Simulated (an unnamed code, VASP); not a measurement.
# What HSE06 cost for In9AlSbAs9

The system is an interface cell of composition In9AlSbAs9. A run at the HSE06 level (20 atoms, 4×4×1 k mesh) finished in 19 s in the unnamed code, on one NVIDIA GB200 GPU and 8 threads of an Arm Neoverse V2.

Cell: 20 atoms, edges of 4.304, 4.304 and 30.465 Å, angles of 90°. Single points with forces, populations and analysis of states, computed with the unnamed code. Settings: a 4×4×1 k mesh; no spin polarisation. Each one ran with one NVIDIA GB200 GPU and 8 threads of an Arm Neoverse V2.
- r²SCAN (plane waves to 500 eV with PAW): 3.2 s; gap 0.17 eV, largest force 0.044 eV/Å
- HSE06 (plane waves to 420 eV with PAW): 19 s; gap 0.45 eV, largest force 0.069 eV/Å

No ratio is drawn from the two times, since the runs differ in settings.

Another structure of this composition: 20 atoms, edges of 4.304, 4.304 and 30.498 Å, angles of 90°. Single point with forces and stress, computed with VASP 6.6.1. Settings: plane waves to 400 eV with PAW (Al, As, In_d, Sb); a 6×6×1 k mesh; no spin polarisation; PBEsol with 1 MPI rank on an Intel Xeon (Emerald Rapids). Result: gap 0.01 eV, largest force 1.256 eV/Å.

The forces show that the atoms are well away from equilibrium.

The HSE06 run was launched with `dft run in.yaml --threads 8 --pin off --max-ram 118750MiB --runs-dir r --events-out ev --progress --plain --backend cuda --devices 0, --max-vram 170GiB`.

Times are wall-clock times, each measured once on a shared host, where other jobs can slow it. Other jobs may have used the GPU too. The unnamed code was a development build of December 2026, and later builds may differ in speed. Gaps lie between the cell's highest filled and lowest empty level on the k mesh. Results belong to these settings; their convergence is not shown here.
